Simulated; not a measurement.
# How long does r²SCAN take for CsI?

The system is a periodic cell of composition CsI. A relaxation of cell and atoms at the r²SCAN+rVV10 level (8 atoms, 4×4×4 k mesh) finished in 72 s, on 4 threads of an Arm Neoverse V1. Every run below took under five minutes.

Starting cell: 8 atoms, edges of 7.636 Å, angles of 90°, 55.65 Å³ per atom. Relaxation of cell and atoms, computed with an electronic-structure code. Settings: plane waves to 500 eV with PAW; a 4×4×4 k mesh; no spin polarisation. r²SCAN+rVV10 took 72 s on 4 threads of an Arm Neoverse V1. Result: relaxed volume 56.48 Å³/atom, gap 4.45 eV.

Starting cell: 8 atoms, space group P2_13, edges of 7.810 Å, angles of 90°, 59.55 Å³ per atom. Relaxation of cell and atoms, run with an electronic-structure code. Further output: fields on a grid. Settings: plane waves to 420 eV with PAW; a 4×4×4 k mesh; no spin polarisation. PBEsol took 2.0 min on 4 threads of an Arm Neoverse V1. Result: relaxed volume 55.65 Å³/atom, gap 3.91 eV.

The r²SCAN+rVV10 run was launched with `dft run input.yaml --threads 4 --pin off --max-ram 4608MiB --backend cpu --events-out ev --progress --plain --runs-dir out`.

Each time is the wall time of a single run on a host shared with other jobs, which makes it rough. The program was a development build of December 2026, and later builds may differ in speed. Gaps are read on the k mesh, which can miss the band edges. The results hold for the settings shown, and need not be converged.
